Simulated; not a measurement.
# The cost of calculations on C2H6InLiO

C2H6InLiO has 11 atoms, and is taken here as neutral and with spin multiplicity 1. A run at the r²SCAN-D4/def2-SVP level (107 basis functions) took 2.8 s, on 2 threads of an Arm Neoverse V1. Every run below took under ten seconds.

Neighbour distances include: In–O 2.02 Å, Li–In 3.11 Å, C–O 1.40 Å, C–C 1.52 Å. Single points, computed with an electronic-structure code. Each run used 2 threads of an Arm Neoverse V1.

| Method | Basis | Energy (hartree) | Wall time | Notes |
| --- | --- | --- | --- | --- |
| r²SCAN-D4 | def2-SVP (107 functions) | −352.56226 | 2.8 s | no search from other starts; core potential |
| HF | STO-3G (53 functions) | −5842.40720 | 0.50 s |  |

No ratio is drawn from the two times, since the runs differ in settings.

The r²SCAN-D4/def2-SVP run was launched with `dft run input.yaml --threads 2 --pin off --max-ram 4350MiB --events-out events.jsonl --progress --plain --runs-dir runs`.

Times are wall-clock times, each measured once on a host shared with other jobs, which makes it rough. The times of the program are those of a development build of December 2026. Unless noted, its times include a search for a lower state from other starts. The results hold for the settings shown, and need not be converged.
